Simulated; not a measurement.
# What HF and r²SCAN cost for CH4F2SiSn

CH4F2SiSn (SMILES F[SiH2][CH2][Sn][F]) has 9 atoms, and is taken here as neutral and with spin multiplicity 1. A run at the r²SCAN-D4/def2-SVP level (106 basis functions) finished in 1.3 s, on 2 threads of an Intel Xeon 6975P-C (Granite Rapids). Every run below took under ten seconds.

Neighbour distances include: Sn–F 2.06 Å, Sn–C 2.30 Å, Si–F 1.63 Å, Si–C 1.89 Å. Single points, run with an electronic-structure code. Hardware for each run: 2 threads of an Intel Xeon 6975P-C (Granite Rapids).
- r²SCAN-D4 (def2-SVP, 106 functions; no search from other starts; core potential): 1.3 s; energy −743.73865 hartree, HOMO–LUMO gap 2.81 eV
- HF (STO-3G, 55 functions): 0.54 s; energy −6484.69839 hartree

No cost ratio is given, since the runs differ in settings.

The r²SCAN-D4/def2-SVP run was launched with `dft run input.yaml --threads 2 --pin off --max-ram 4350MiB --events-out events.jsonl --progress --plain --runs-dir runs`.

Each time is the wall time of a single run on a host shared with other jobs, which makes it rough. The times of the program are those of a development build of December 2026. Unless noted, its times include a search for a lower state from other starts. The results hold for the settings shown, and need not be converged.
